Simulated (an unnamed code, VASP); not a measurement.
# CaMgF4: results and run times by method

The system is a periodic cell of composition CaMgF4. A relaxation of cell and atoms at the r²SCAN+rVV10 level (6 atoms, 6×6×6 k mesh) needed 78 min in VASP, with 1 MPI rank on an Intel Xeon.

Starting cell: 6 atoms, edges of 6.550 Å, angles of 120.4°, 120.4° and 89.3°, 32.91 Å³ per atom. Relaxation of cell and atoms, computed with VASP 6.6.1. Settings: plane waves to 660 eV with PAW (Ca_sv, F, Mg); a 6×6×6 k mesh; no spin polarisation. r²SCAN+rVV10 took 78 min with 1 MPI rank on an Intel Xeon. Result: relaxed volume 32.91 Å³/atom, gap 7.20 eV.

The time of r²SCAN+rVV10 includes a first relaxation with PBE, which took 18 min.

Starting cell: 6 atoms, space group I-4, edges of 5.168 Å, angles of 123.8°, 123.8° and 83.5°, 15.21 Å³ per atom. Relaxation of cell and atoms, run with the unnamed code. Settings: plane waves to 420 eV with PAW; a 6×6×6 k mesh; no spin polarisation; PBEsol. Result: relaxed volume 32.91 Å³/atom, gap 6.55 eV.

Each step of the r²SCAN+rVV10 run was launched with `mpirun -np 1 vasp_std > vasp.out`.

Each time is the wall time of a single run on a shared host, where other jobs can slow it. Gaps are read on the k mesh, which can miss the band edges. The results hold for the settings shown, and need not be converged.
